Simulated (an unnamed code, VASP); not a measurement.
# AuAlCl4 at 2 levels of theory: results, times and hardware

The system is a crystal of composition AuAlCl4. A relaxation of cell and atoms at the r²SCAN+rVV10 level (6 atoms, 4×4×6 k mesh) needed 78 min in VASP, with 1 MPI rank on an Intel Xeon.

Starting cell: 6 atoms, space group Cmmm, edges of 6.409, 6.409 and 3.519 Å, angles of 90°, 90° and 80.6°, 23.77 Å³ per atom. Relaxation of cell and atoms, computed with VASP 6.6.1. Settings: plane waves to 550 eV with PAW (Al, Au, Cl); a 4×4×6 k mesh; no spin polarisation. r²SCAN+rVV10 took 78 min with 1 MPI rank on an Intel Xeon. Result: relaxed volume 23.10 Å³/atom, gap 1.42 eV.

The time of r²SCAN+rVV10 includes a first relaxation with PBE, which took 15 min.

Starting cell: 6 atoms, space group P1, edges of 6.467, 6.426 and 3.508 Å, angles of 88.4°, 90.2° and 79.9°, 23.91 Å³ per atom. Relaxation of cell and atoms, run with the unnamed code. Settings: plane waves to 420 eV with PAW; a 4×4×6 k mesh; no spin polarisation; PBEsol. Result: relaxed volume 25.98 Å³/atom, gap 2.75 eV.

Each step of the r²SCAN+rVV10 run was launched with `mpirun -np 1 vasp_std > vasp.out`.

Each time is the wall time of a single run on a shared host, where other jobs can slow it. Gaps are read on the k mesh, which can miss the band edges. The results hold for the settings shown, and need not be converged.
